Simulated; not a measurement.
# How long does r²SCAN take for CH5FGaSi?

CH5FGaSi (SMILES C[SiH][GaH][F]) has 9 atoms, and is taken here as neutral and with spin multiplicity 2. A run at the r²SCAN-D4/def2-SVP level (103 basis functions) needed 1.6 s, on 2 threads of an Intel Xeon 6975P-C (Granite Rapids).

Neighbour distances include: Ga–Si 2.44 Å, Ga–F 1.79 Å, Si–C 1.92 Å, Ga–H 1.63 Å. Single points, run with an electronic-structure code. Settings: unrestricted. Hardware for each run: 2 threads of an Intel Xeon 6975P-C (Granite Rapids).

| Method | Basis | Energy (hartree) | Wall time | Notes |
| --- | --- | --- | --- | --- |
| r²SCAN-D4 | def2-SVP (103 functions) | −2354.75279 | 1.6 s | no search from other starts |
| HF | STO-3G (42 functions) | −2324.89638 | 2.9 s |  |

No cost ratio is given, since the runs differ in settings. ⟨S²⟩ of the unrestricted determinant reaches 1.77, against 0.75 for a pure spin state.

The r²SCAN-D4/def2-SVP run was launched with `dft run input.yaml --threads 2 --pin off --max-ram 4350MiB --events-out events.jsonl --progress --plain --runs-dir runs`.

Times are wall-clock times, each measured once on a shared host, where other jobs can slow it. The program was a development build of December 2026, and later builds may differ in speed. Unless noted, its times include a search for a lower state from other starts. Results belong to these settings; their convergence is not shown here.
